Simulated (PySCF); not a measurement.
# Yb2S3: results and run times by method

Yb2S3 has 5 atoms, and is taken here as neutral and with spin multiplicity 1. A run at the CAM-B3LYP level (120 basis functions) took 13 s in PySCF, on 2 threads of an Arm Neoverse V2, building on an earlier run. Every run below took under a minute.

Neighbour distances: Yb–Yb 4.49 Å, Yb–S 2.29 to 2.52 Å. Single points with forces, run with PySCF 2.14.0. Settings: Yb lcecp-1-SVP with ECP59, S def2-SVP (120 functions); density fitting; 13 f electrons in the core, outside the multiplicity; started from an earlier run. Each run used 2 threads of an Arm Neoverse V2.

| Method | Energy (hartree) | HOMO–LUMO gap (eV) | Dipole (D) | Wall time |
| --- | --- | --- | --- | --- |
| BLYP | −1273.11927 | 1.13 | 10.07 | 9.0 s |
| r²SCAN | −1273.14596 | 1.85 | 11.49 | 11 s |
| HF | −1270.34137 | 6.99 | 14.37 | 6.0 s |
| CAM-B3LYP | −1273.12913 | 4.72 | 11.96 | 13 s |

No ratio to BLYP is drawn for r²SCAN or CAM-B3LYP, because of a start from an earlier run.

The CAM-B3LYP run was launched with `OMP_NUM_THREADS=2 python run.py`.

Times are wall-clock times, each measured once on a host shared with other jobs, which makes it rough. Results belong to these settings; their convergence is not shown here.
